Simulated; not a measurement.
# GaBPH: results and run times by method

GaBPH has 4 atoms, and is taken here as neutral and with spin multiplicity 1. A run at the CCSDT(Q)/cc-pVDZ level (64 basis functions) needed 15 s, on 1 thread of an Arm Neoverse V1. Every run below took under a minute.

Neighbour distances: Ga–P 2.19 Å, Ga–B 2.16 Å, B–P 1.80 Å, Ga–H 1.54 Å. Single points, computed with an electronic-structure code. Each one ran with 1 thread of an Arm Neoverse V1.

| Method | Basis | Energy (hartree) | Correlation energy (hartree) | Wall time | Notes |
| --- | --- | --- | --- | --- | --- |
| PBE | cc-pVDZ (64 functions) | −2291.03933 | – | 12 s | unrestricted |
| r²SCAN | cc-pVDZ (64 functions) | −2291.47313 | – | 18 s | unrestricted |
| HF | cc-pVDZ (64 functions) | −2289.12803 | – | 3.8 s | unrestricted |
| B3LYP | cc-pVDZ (64 functions) | −2291.59416 | – | 9.5 s | unrestricted |
| PBE0 | cc-pVDZ (64 functions) | −2291.11034 | – | 8.0 s | unrestricted |
| ωB97M-V | cc-pVDZ (64 functions) | −2291.39380 | – | 20 s | unrestricted |
| B2PLYP | cc-pVDZ (64 functions) | −2290.94575 | – | 11 s | 20 frozen orbitals; unrestricted |
| MP2 | STO-3G (33 functions) | −2262.81683 | −0.08324 | 6.5 s | 20 frozen orbitals; unrestricted; also forces |
| RPA@PBE | cc-pVDZ (64 functions) | −2289.52112 | −0.43662 | 14 s | 20 frozen orbitals; unrestricted |
| CCSD(T) | cc-pVDZ (64 functions) | −2289.40950 | −0.28147 | 20 s | 20 frozen orbitals; unrestricted |
| CCSDT(Q) | cc-pVDZ (64 functions) | −2289.41418 | −0.29539 | 15 s | 20 frozen orbitals |

No ratio to PBE/cc-pVDZ is drawn for the higher levels, because of different settings or searches for a lower state. ⟨S²⟩ of the unrestricted determinant reaches 1.35, against 0.00 for a pure spin state. The T1 diagnostic reaches 0.078, so coupled cluster is less dependable here than usual.

The CCSDT(Q)/cc-pVDZ run was launched with `dft run in.yaml --threads 1 --pin off --events-out ev --progress --plain --max-ram 2393MiB`.

Times are wall-clock times, each measured once on a shared host, where other jobs can slow it. The program was a development build of December 2026, and later builds may differ in speed. Unless noted, its times include a search for a lower state from other starts. Results belong to these settings; their convergence is not shown here.
